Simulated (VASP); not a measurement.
What PBE and G₀W₀@PBE cost for RbHS

The system is a crystal of composition RbHS. A run at the G₀W₀@PBE level (3 atoms, 3×3×3 k mesh) took 5.3 min in VASP, with 1 MPI rank on an AMD EPYC 7R13 (Zen 3).

Cell: 3 atoms, space group Amm2, edges of 3.322, 4.400 and 4.400 Å, angles of 89.1°, 90° and 90°, 21.43 Å³ per atom. Single points, computed with VASP 6.6.1. Settings: no spin polarisation.

Method     Basis                               k mesh  Gap (eV)  Pressure (GPa)  Largest force (eV/Å)  Wall time  Hardware                                         Notes
PBE        PAW (H_GW, Rb_sv_GW, S_GW), 500 eV  4×3×3   1.37      0.2             0.305                 8.5 s      1 MPI rank, AMD EPYC 9R45 (Zen 5)                also forces, stress and fields on a grid
r²SCAN     PAW (H, Rb_sv, S), 520 eV           6×4×4   1.60      −1.0            0.099                 38 s       1 MPI rank, Intel Xeon 6975P-C (Granite Rapids)  also forces, stress and fields on a grid
G₀W₀@PBE   PAW (H_GW, Rb_sv_GW, S_GW), 500 eV  3×3×3   2.16      –               –                     5.3 min    1 MPI rank, AMD EPYC 7R13 (Zen 3)                154 bands; screening to 100 eV; PRECFOCK = Fast
evGW₀@LDA  PAW (H_GW, Rb_sv_GW, S_GW), 500 eV  4×3×3   2.48      –               –                     12 min     1 MPI rank, AMD EPYC 9R45 (Zen 5)                199 bands; screening to 120 eV; 4 iterations; PRECFOCK = Fast

No ratio to PBE is drawn for r²SCAN, G₀W₀@PBE or evGW₀@LDA, since the runs differ in hardware or settings. The 2.16 eV of G₀W₀@PBE is a quasiparticle gap; its starting point has 1.30 eV. The time of r²SCAN includes a first step with PBE, which took 8.6 s. Of the 12 min for evGW₀@LDA, the GW step itself took 11 min.

Each step of the G₀W₀@PBE run was launched with:
    mpirun -np 1 vasp_std > vasp.out

Times are wall-clock times, each measured once on a host shared with other jobs, which makes it rough. Gaps are read on the k mesh, which can miss the band edges. Results belong to these settings; their convergence is not shown here.
